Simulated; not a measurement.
# How long does r²SCAN take for LaPdGa6?

The system is a crystal of composition LaPdGa6. A run at the r²SCAN level (8 atoms, 8×8×4 k mesh) finished in 2.3 min, on 2 threads of an Intel Xeon at 2.5 GHz (Skylake/Cascade Lake). Every run below took under five minutes.

Cell: 8 atoms, space group P4/mmm, edges of 4.376, 4.376 and 7.927 Å, angles of 90°, 18.97 Å³ per atom. Single points with forces and stress, run with an electronic-structure code. Settings: no spin polarisation.

| Method | Basis | k mesh | Gap (eV) | Pressure (GPa) | Largest force (eV/Å) | Wall time | Hardware | Notes |
| --- | --- | --- | --- | --- | --- | --- | --- | --- |
| PBE | PAW, 420 eV | 4×4×2 | none | 3.1 | 0.066 | 7.8 s | 1 thread, Arm Neoverse V1 |  |
| r²SCAN | PAW, 500 eV | 8×8×4 | none | −0.2 | 0.083 | 2.3 min | 2 threads, Intel Xeon at 2.5 GHz (Skylake/Cascade Lake) | also Bader charges and fields on a grid |

No cost ratio is given, since the runs differ in hardware and settings.

The r²SCAN run was launched with `dft run input.yaml --threads 2 --pin off --max-ram 4096MiB --backend cpu --events-out ev --progress --plain --runs-dir out`.

Each time is the wall time of a single run on a host shared with other jobs, which makes it rough. The times of the program are those of a development build of December 2026. The results hold for the settings shown, and need not be converged.
